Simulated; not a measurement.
# C2FNa at 2 levels of theory: results, times and hardware

C2FNa has 4 atoms, and is taken here as neutral and with spin multiplicity 3, which need not be its ground state. A run at the CCSD(T)/def2-TZVPP level (125 basis functions) needed 72 s, on 2 threads of an Arm Neoverse V1. Every run below took under five minutes.

Neighbour distances: Na–F 2.21 Å, Na–C 2.31 to 2.65 Å, C–F 1.50 Å, C–C 1.32 Å. Single points, computed with an electronic-structure code. Settings: unrestricted. Hardware for each run: 2 threads of an Arm Neoverse V1.
- PBE0 (def2-TZVPD, 149 functions; also forces): 12 s; energy −337.92769 hartree, dipole 6.83 D
- CCSD(T) (def2-TZVPP, 125 functions; 4 frozen orbitals): 72 s; energy −337.64791 hartree, correlation energy −0.72699 hartree

No cost ratio is given, since the runs differ in settings.

The CCSD(T)/def2-TZVPP run was launched with `dft run input.yaml --threads 2 --pin off --max-ram 4350MiB --events-out events.jsonl --progress --plain --runs-dir runs`.

Each time is the wall time of a single run on a host shared with other jobs, which makes it rough. The program was a development build of December 2026, and later builds may differ in speed. Unless noted, its times include a search for a lower state from other starts. The results hold for the settings shown, and need not be converged.
